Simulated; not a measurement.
# RuC: results and run times by method

The system is a crystal of composition RuC. A run at the r²SCAN level (4 atoms, 18×18×6 k mesh) took 10 s, on 1 thread of an Intel Xeon 6975P-C (Granite Rapids).

Starting cell: 4 atoms, space group P-3m1, edges of 2.633, 2.633 and 7.494 Å, angles of 90°, 90° and 120°, 11.25 Å³ per atom. Relaxation of cell and atoms, run with an electronic-structure code. Settings: plane waves to 420 eV with PAW; an 8×8×3 k mesh; no spin polarisation. PBE took 6.1 s on 1 thread of an Intel Xeon 6975P-C (Granite Rapids). Result: relaxed volume 10.29 Å³/atom, no gap.

Another cell: 4 atoms, space group P-3m1, edges of 2.616, 2.616 and 6.936 Å, angles of 90°, 90° and 120°, 10.28 Å³ per atom. Single point with forces and stress, computed with an electronic-structure code. Settings: plane waves to 500 eV with PAW; an 18×18×6 k mesh; no spin polarisation. r²SCAN took 10 s on 1 thread of an Intel Xeon 6975P-C (Granite Rapids). Result: no gap, pressure −5.2 GPa, largest force 0.244 eV/Å.

The r²SCAN run was launched with `dft run input.yaml --threads 1 --pin off --max-ram 2560MiB --backend cpu --events-out ev --progress --plain --runs-dir out`.

Times are wall-clock times, each measured once on a host shared with other jobs, which makes it rough. The program was a development build of December 2026, and later builds may differ in speed. Results belong to these settings; their convergence is not shown here.
